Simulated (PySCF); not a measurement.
C5H6F4O2: results and run times by method

C5H6F4O2 (SMILES CC(=O)OC(F)(F)CC(F)F) has 17 atoms, and is taken here as neutral and with spin multiplicity 1. An NMR calculation at the PBE0/6-31G* level (166 basis functions) needed 53 s in PySCF, on 1 thread of an Intel Xeon Platinum 8488C (Sapphire Rapids). Every run below took under a minute.

Neighbour distances: C–F 1.35 to 1.36 Å, C–O 1.19 to 1.38 Å, C–C 1.49 to 1.53 Å, C–H 1.09 to 1.10 Å. NMR calculations, run with PySCF 2.14.0 (with in-house routines). Settings: density fitting. Each one ran with 1 thread of an Intel Xeon Platinum 8488C (Sapphire Rapids).

Method   Basis                     Mean C shielding (ppm)  Mean H shielding (ppm)  HOMO–LUMO gap (eV)  Wall time  Notes
PBE0     6-31G* (166 functions)    105.1                   29.31                   8.29                53 s       also field gradients and fields on a grid
ωB97X-D  def2-SVP (184 functions)  103.6                   28.90                   12.14               42 s

No cost ratio is given, since the runs differ in settings.

Times are wall-clock times, each measured once on a host shared with other jobs, which makes it rough. The results hold for the settings shown, and need not be converged.
